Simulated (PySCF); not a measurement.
# What PBE and PBE0 cost for C8H20GaO4

C8H20GaO4 (SMILES CC[O][Ga-]([O]CC)([O]CC)[O]CC) has 33 atoms, and is taken here with a charge of −1 and with spin multiplicity 1. An NMR calculation at the PBE0/pcSseg-1 level (345 basis functions) needed 91 s in PySCF, on 2 threads of an AMD EPYC 9R45 (Zen 5). Every run below took under five minutes.

Neighbour distances: Ga–O 1.84 to 1.86 Å, C–O 1.38 Å, C–C 1.52 Å, C–H 1.10 to 1.11 Å. NMR calculations, run with PySCF 2.14.0 (with in-house routines). Settings: pcSseg-1 (345 functions); density fitting. Each run used 2 threads of an AMD EPYC 9R45 (Zen 5).
- PBE: 89 s; mean C shielding 134.5 ppm, mean H shielding 28.85 ppm, HOMO–LUMO gap 5.25 eV
- PBE0 (also field gradients and fields on a grid): 91 s; mean C shielding 140.8 ppm, mean H shielding 29.05 ppm, HOMO–LUMO gap 7.64 eV

No ratio is drawn from the two times, since the runs differ in settings.

Each time is the wall time of a single run on a shared host, where other jobs can slow it. The results hold for the settings shown, and need not be converged.
